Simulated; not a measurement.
# The cost of calculations on Al4B3

Al4B3 has 7 atoms, and is taken here as neutral and with spin multiplicity 2. A run at the PBE0-D4/def2-TZVP level (241 basis functions) took 18 s, on 4 threads of an Arm Neoverse V2, building on an earlier run.

Neighbour distances: Al–Al 2.49 to 2.58 Å, Al–B 2.01 to 2.25 Å, B–B 1.59 to 1.60 Å. Single points, run with an electronic-structure code. Settings: def2-TZVP (241 functions); unrestricted; no search from other starts; started from an earlier run. Hardware for each run: 4 threads of an Arm Neoverse V2.

| Method | Energy (hartree) | Dipole (D) | Wall time | Notes |
| --- | --- | --- | --- | --- |
| BLYP-D4 | −1044.15136 | – | 18 s |  |
| PBE-D4 | −1043.51773 | 1.58 | 7.5 s | also forces |
| r²SCAN-D4 | −1044.00314 | – | 17 s |  |
| PBE0-D4 | −1043.59854 | – | 18 s |  |
| r²SCAN0-D4 | −1043.96807 | – | 48 s |  |

No ratio to PBE-D4 is drawn for r²SCAN-D4, PBE0-D4 or r²SCAN0-D4, since the runs differ in settings. ⟨S²⟩ of the unrestricted determinant reaches 1.82, against 0.75 for a pure spin state.

The PBE0-D4 run was launched with `dft run in.yaml --threads 4 --pin off --events-out ev --progress --plain --max-ram 4787MiB`.

Times are wall-clock times, each measured once on a host shared with other jobs, which makes it rough. The program was a development build of December 2026, and later builds may differ in speed. Results belong to these settings; their convergence is not shown here.
